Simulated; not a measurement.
# The cost of calculations on HgGa2Te4

The system is a crystal of composition HgGa2Te4. A run at the HSE06 level (7 atoms, 4×4×4 k mesh) took 9.8 min, on 4 threads of an Arm Neoverse N1.

Cell: 7 atoms, space group I-42m, edges of 7.608 Å, angles of 133.6°, 133.6° and 67.7°, 32.41 Å³ per atom. Single points with forces, stress and bands on a path, run with an electronic-structure code. Settings: no spin polarisation. Each run used 4 threads of an Arm Neoverse N1.

| Method | Basis | k mesh | Gap (eV) | Pressure (GPa) | Largest force (eV/Å) | Wall time | Notes |
| --- | --- | --- | --- | --- | --- | --- | --- |
| PBE | PAW, 420 eV | 6×6×6 | 0.44 | 1.4 | 0.219 | 49 s |  |
| r²SCAN | PAW, 500 eV | 6×6×6 | 0.78 | 0.0 | 0.001 | 51 s |  |
| HSE06 | PAW, 420 eV | 4×4×4 | 1.13 | −0.1 | 0.037 | 9.8 min | also fields on a grid |
| PBE0 | PAW, 420 eV | 4×4×4 | 1.73 | −0.2 | 0.055 | 9.9 min |  |

No ratio to PBE is drawn for r²SCAN, HSE06 or PBE0, since the runs differ in settings.

Starting cell: 7 atoms, space group I-42m, edges of 7.682 Å, angles of 133.6°, 133.6° and 67.7°, 33.35 Å³ per atom. Relaxation of cell and atoms, run with an electronic-structure code. Settings: plane waves to 500 eV with PAW; a 6×6×6 k mesh; no spin polarisation. r²SCAN took 3.3 min on 4 threads of an Arm Neoverse N1. Result: relaxed volume 32.41 Å³/atom, gap 0.78 eV.

The HSE06 run was launched with `dft run input.yaml --threads 4 --pin off --max-ram 5529MiB --backend cpu --events-out ev --progress --plain --runs-dir out`.

Each time is the wall time of a single run on a host shared with other jobs, which makes it rough. The program was a development build of December 2026, and later builds may differ in speed. Gaps are read on the k mesh, which can miss the band edges. Results belong to these settings; their convergence is not shown here.
